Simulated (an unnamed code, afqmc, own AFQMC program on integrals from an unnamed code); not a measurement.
The cost of calculations on C2H6Cl2Se2Zr

C2H6Cl2Se2Zr has 13 atoms, and is taken here as neutral and with spin multiplicity 3, which need not be its ground state. A run at the MP2/def2-QZVPP level (693 basis functions) finished in 93 s in the unnamed code, on one NVIDIA H100 GPU and 2 threads of an AMD EPYC 7R13 (Zen 3).

Neighbour distances: Zr–Se 2.53 to 2.54 Å, Zr–Cl 2.34 to 2.36 Å, C–Se 1.97 Å, C–H 1.10 Å. The geometry need not be a minimum. Single points, run with the unnamed code. Settings: unrestricted; core potential.

Method   Basis                       Energy (hartree)  Correlation energy (hartree)  Wall time  Hardware                                            Notes
PBE      def2-TZVP (308 functions)   −5849.40214       –                             19 s       1 × NVIDIA H100 + 1 thread, AMD EPYC 7R13 (Zen 3)
r²SCAN   def2-TZVP (308 functions)   −5850.49179       –                             17 s       1 × NVIDIA H100 + 1 thread, AMD EPYC 7R13 (Zen 3)
B3LYP    def2-TZVP (308 functions)   −5850.70931       –                             10 s       1 × NVIDIA H100 + 1 thread, AMD EPYC 7R13 (Zen 3)
PBE0     def2-TZVP (308 functions)   −5849.60972       –                             12 s       1 × NVIDIA H100 + 1 thread, AMD EPYC 7R13 (Zen 3)
ωB97M-V  def2-TZVP (308 functions)   −5850.13526       –                             24 s       1 × NVIDIA H100 + 1 thread, AMD EPYC 7R13 (Zen 3)
B2PLYP   def2-TZVP (308 functions)   −5849.24570       –                             18 s       1 × NVIDIA H100 + 1 thread, AMD EPYC 7R13 (Zen 3)   44 frozen orbitals
MP2      def2-TZVPP (382 functions)  −5845.79977       −1.12784                      21 s       1 × NVIDIA H100 + 2 threads, AMD EPYC 7R13 (Zen 3)  44 frozen orbitals
MP2      def2-QZVPP (693 functions)  −5846.01982       −1.22119                      93 s       1 × NVIDIA H100 + 2 threads, AMD EPYC 7R13 (Zen 3)  44 frozen orbitals

No ratio to PBE/def2-TZVP is drawn for the higher levels, because of different hardware or settings or searches for a lower state.

The geometry is the same as above. Single point, run with afqmc (an in-house AFQMC program). Settings: def2-SVP (189 functions); unrestricted; 44 correlated electrons; integrals made beforehand. AFQMC/CISD (phaseless, with the CISD trial state; statistical error 0.94 millihartree) result: energy −5844.63348 hartree.

The MP2/def2-QZVPP run was launched with:
    dft run in.yaml --threads 2 --pin off --events-out ev --progress --plain --max-ram 34560MiB --backend cuda --devices 0, --max-vram 37GiB

Each time is the wall time of a single run on a host shared with other jobs, which makes it rough. Other jobs may have used the GPU too. The times of the unnamed code are those of a development build of December 2026. Unless noted, its times include a search for a lower state from other starts. Results belong to these settings; their convergence is not shown here.
